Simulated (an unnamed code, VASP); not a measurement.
The cost of calculations on Ga4P3N

The system is a crystal of composition Ga4P3N. A run at the HSE06 level (8 atoms, 4×4×4 k mesh) needed 52 s in the unnamed code, on one NVIDIA H100 GPU and 2 threads of an AMD EPYC 7R13 (Zen 3).

Cell: 8 atoms, space group P-43m, edges of 5.214 Å, angles of 90°, 17.72 Å³ per atom. Single points with forces, stress and bands on a path, run with the unnamed code. Settings: no spin polarisation.

Method  Basis        k mesh  Gap (eV)  Pressure (GPa)  Largest force (eV/Å)  Wall time  Hardware
PBE     PAW, 420 eV  6×6×6   none      3.1             0.005                 11 s       2 threads, AMD EPYC 7R13 (Zen 3)
r²SCAN  PAW, 500 eV  6×6×6   0.12      0.0             0.004                 11 s       2 threads, AMD EPYC 7R13 (Zen 3)
HSE06   PAW, 420 eV  4×4×4   0.64      0.5             0.104                 52 s       1 × NVIDIA H100 + 2 threads, AMD EPYC 7R13 (Zen 3)

No ratio to PBE is drawn for r²SCAN or HSE06, since the runs differ in hardware or settings.

Starting cell: 8 atoms, space group P-43m, edges of 5.269 Å, angles of 90°, 18.29 Å³ per atom. Relaxation of cell and atoms, computed with VASP 6.6.1. Settings: plane waves to 600 eV with PAW (Ga_d, N, P); a 4×4×4 k mesh; no spin polarisation; r²SCAN with 1 MPI rank on an Intel Xeon 6975P-C (Granite Rapids). Result: relaxed volume 17.73 Å³/atom, gap 0.13 eV.

r²SCAN includes a first step with PBE.

Each step of the r²SCAN (VASP) run was launched with:
    mpirun -np 1 vasp_std > vasp.out

Times are wall-clock times, each measured once on a host shared with other jobs, which makes it rough. Other jobs may have used the GPU too. The unnamed code was a development build of December 2026, and later builds may differ in speed. Gaps are read on the k mesh, which can miss the band edges. The results hold for the settings shown, and need not be converged.
